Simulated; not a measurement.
# How long does r²SCAN take for CH3LiO2?

CH3LiO2 (SMILES [Li][O]CO) has 7 atoms, and is taken here as neutral and with spin multiplicity 1. A run at the r²SCAN-D4/def2-SVP level (66 basis functions) needed 1.6 s, on 1 thread of an Arm Neoverse V2. Every run below took under ten seconds.

Neighbour distances: C–O 1.35 to 1.41 Å, Li–O 1.55 Å, O–H 0.96 Å, C–H 1.10 to 1.11 Å. Single points, computed with an electronic-structure code. Each one ran with 1 thread of an Arm Neoverse V2.
- r²SCAN-D4 (def2-SVP, 66 functions; no search from other starts): 1.6 s; energy −197.64636 hartree
- HF (STO-3G, 23 functions): 0.16 s; energy −194.18930 hartree

No ratio is drawn from the two times, since the runs differ in settings.

The r²SCAN-D4/def2-SVP run was launched with `dft run input.yaml --threads 1 --pin off --max-ram 2610MiB --events-out events.jsonl --progress --plain --runs-dir runs`.

Each time is the wall time of a single run on a host shared with other jobs, which makes it rough. The times of the program are those of a development build of December 2026. Unless noted, its times include a search for a lower state from other starts. The results hold for the settings shown, and need not be converged.
